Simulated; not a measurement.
# Timings for C3H3N: LDA, CCSD(T) and more

C3H3N has 7 atoms, and is taken here as neutral and with spin multiplicity 1. A run at the CCSD(T)/def2-TZVPP level (166 basis functions) finished in 27 s, on 2 threads of an Arm Neoverse V2.

Neighbour distances: C–N 1.22 to 1.75 Å, C–C 1.35 to 1.59 Å, C–H 1.08 Å. Single points, computed with an electronic-structure code. Each run used 2 threads of an Arm Neoverse V2.

| Method | Basis | Energy (hartree) | Correlation energy (hartree) | HOMO–LUMO gap (eV) | Dipole (D) | Wall time | Notes |
| --- | --- | --- | --- | --- | --- | --- | --- |
| LDA | def2-TZVPP (166 functions) | −169.24530 | – | 3.41 | – | 0.85 s |  |
| revPBE-D4 | def2-TZVPP (166 functions) | −170.74069 | – | 3.51 | – | 1.4 s |  |
| B97M-V | def2-TZVPP (166 functions) | −170.76194 | – | 4.17 | – | 6.0 s |  |
| r²SCAN-D4 | def2-TZVPP (166 functions) | −170.66501 | – | 3.97 | 2.07 | 3.3 s | also forces |
| HSE06-D4 | def2-TZVPP (166 functions) | −170.54984 | – | 5.00 | – | 1.9 s |  |
| PBE0-D4 | def2-TZVPP (166 functions) | −170.55930 | – | 5.79 | – | 1.7 s |  |
| r²SCANh-D4 | def2-TZVPP (166 functions) | −170.65358 | – | 4.82 | – | 3.0 s |  |
| PBE-QIDH | def2-TZVPP (166 functions) | −170.52350 | – | – | – | 3.1 s | 4 frozen orbitals |
| MP2 | def2-QZVPP (318 functions) | −170.39993 | −0.71863 | – | – | 11 s | 4 frozen orbitals |
| RPA@PBE | def2-TZVPP (166 functions) | −170.69647 | −1.06205 | – | – | 2.9 s | 4 frozen orbitals |
| CCSD(T) | def2-TZVPP (166 functions) | −170.39592 | −0.72217 | – | – | 27 s | 4 frozen orbitals |

At the same numerical settings on the same kind of machine, PBE-QIDH/def2-TZVPP took about 2.3 times as long as revPBE-D4/def2-TZVPP, RPA@PBE/def2-TZVPP about 2.1 times and CCSD(T)/def2-TZVPP about 20 times. No ratio to revPBE-D4/def2-TZVPP is drawn for r²SCAN-D4/def2-TZVPP or MP2/def2-QZVPP, since the runs differ in settings.

The CCSD(T)/def2-TZVPP run was launched with `dft run in.yaml --threads 2 --pin off --events-out ev --progress --plain --max-ram 4352MiB`.

Times are wall-clock times, each measured once on a host shared with other jobs, which makes it rough. The program was a development build of December 2026, and later builds may differ in speed. Unless noted, its times include a search for a lower state from other starts. Results belong to these settings; their convergence is not shown here.
